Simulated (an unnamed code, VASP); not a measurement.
# B2As2: results and run times by method

The system is a wire of composition B2As2. A relaxation of the atoms and part of the cell at the r²SCAN level (4 atoms, 1×1×17 k mesh) finished in 9.4 min in the unnamed code, on 2 threads of an Intel Xeon at 2.5 GHz (Skylake/Cascade Lake).

Starting cell: 4 atoms, edges of 11.000, 9.300 and 3.729 Å, angles of 90°. Relaxation of the atoms and part of the cell, computed with the unnamed code. Further output: populations and fields on a grid. Settings: plane waves to 500 eV with PAW; a 1×1×17 k mesh; spin-polarised. r²SCAN took 9.4 min on 2 threads of an Intel Xeon at 2.5 GHz (Skylake/Cascade Lake). Result: gap 1.06 eV.

Another structure of this composition: 4 atoms, edges of 11.000, 9.300 and 3.953 Å, angles of 90°. Single point with forces, stress and populations, computed with VASP 6.6.1. Settings: plane waves to 520 eV with PAW (As, B); a 1×1×17 k mesh; spin-polarised; PBE. Result: gap 0.79 eV, largest force 0.060 eV/Å.

The r²SCAN run was launched with `dft run input.yaml --threads 2 --pin off --max-ram 5120MiB --backend cpu --events-out ev --progress --plain --runs-dir out`.

Each time is the wall time of a single run on a host shared with other jobs, which makes it rough. The times of the unnamed code are those of a development build of December 2026. With spin, its times can include a search for a lower state. Gaps lie between the cell's highest filled and lowest empty level on the k mesh. Some runs may not have reached the lowest state. The results hold for the settings shown, and need not be converged.
